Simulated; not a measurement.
# B2Ge: results and run times by method

B2Ge has 3 atoms, and is taken here with a charge of +1 and with spin multiplicity 4, which need not be its ground state. A run at the CCSDT(Q)/cc-pVTZ level (103 basis functions) finished in 21 s, on one NVIDIA H100 GPU and 2 threads of an AMD EPYC 7R13 (Zen 3). Every run below took under a minute.

Neighbour distances: B–Ge 1.94 Å, B–B 1.54 Å. Single points, run with an electronic-structure code.

| Method | Basis | Energy (hartree) | Correlation energy (hartree) | Wall time | Hardware | Notes |
| --- | --- | --- | --- | --- | --- | --- |
| LDA | cc-pVTZ (103 functions) | −2122.50390 | – | 16 s | 1 × NVIDIA H100 + 2 threads, AMD EPYC 7R13 (Zen 3) | unrestricted |
| PBE | cc-pVTZ (103 functions) | −2125.84274 | – | 8.0 s | 1 × NVIDIA H100 + 2 threads, AMD EPYC 7R13 (Zen 3) | unrestricted |
| r²SCAN | cc-pVTZ (103 functions) | −2126.19281 | – | 9.0 s | 1 × NVIDIA H100 + 2 threads, AMD EPYC 7R13 (Zen 3) | unrestricted |
| HF | cc-pVTZ (103 functions) | −2124.34653 | – | 6.0 s | 1 thread, AMD EPYC 7R13 (Zen 3) | unrestricted |
| B3LYP | cc-pVTZ (103 functions) | −2126.28877 | – | 10 s | 1 × NVIDIA H100 + 2 threads, AMD EPYC 7R13 (Zen 3) | unrestricted |
| PBE0 | cc-pVTZ (103 functions) | −2125.90197 | – | 10 s | 1 × NVIDIA H100 + 2 threads, AMD EPYC 7R13 (Zen 3) | unrestricted |
| ωB97M-V | cc-pVTZ (103 functions) | −2126.10149 | – | 11 s | 1 × NVIDIA H100 + 2 threads, AMD EPYC 7R13 (Zen 3) | unrestricted |
| B2PLYP | cc-pVTZ (103 functions) | −2125.77236 | – | 18 s | 1 × NVIDIA H100 + 2 threads, AMD EPYC 7R13 (Zen 3) | 16 frozen orbitals; unrestricted |
| MP2 | STO-3G (28 functions) | −2100.15813 | −0.07646 | 1.8 s | 1 thread, Arm Neoverse V2 | 16 frozen orbitals; restricted open-shell; density fitting |
| RPA@PBE | cc-pVTZ (103 functions) | −2124.68833 | −0.37926 | 14 s | 1 × NVIDIA H100 + 2 threads, AMD EPYC 7R13 (Zen 3) | 16 frozen orbitals; unrestricted |
| SC-NEVPT2(9,11) | cc-pVDZ (55 functions) | −2124.42596 | – | 27 s | 1 thread, Arm Neoverse V2 | frozen core; restricted open-shell |
| CCSD(T) | cc-pVTZ (103 functions) | −2124.56044 | −0.21388 | 12 s | 1 × NVIDIA H100 + 2 threads, AMD EPYC 7R13 (Zen 3) | 16 frozen orbitals; unrestricted |
| CCSDT(Q) | cc-pVTZ (103 functions) | −2124.56352 | −0.21697 | 21 s | 1 × NVIDIA H100 + 2 threads, AMD EPYC 7R13 (Zen 3) | 16 frozen orbitals; unrestricted |

No ratio to PBE/cc-pVTZ is drawn for the higher levels, because of different hardware or settings or searches for a lower state. CCSDT(Q)/cc-pVTZ lies 3.08 millihartree below CCSD(T)/cc-pVTZ.

The CCSDT(Q)/cc-pVTZ run was launched with `dft run in.yaml --threads 2 --pin off --events-out ev --progress --plain --max-ram 24576MiB --backend cuda --devices 0, --max-vram 18GiB`.

Each time is the wall time of a single run on a shared host, where other jobs can slow it. Other jobs may have used the GPU too. The program was a development build of December 2026, and later builds may differ in speed. Unless noted, its times include a search for a lower state from other starts. Results belong to these settings; their convergence is not shown here.
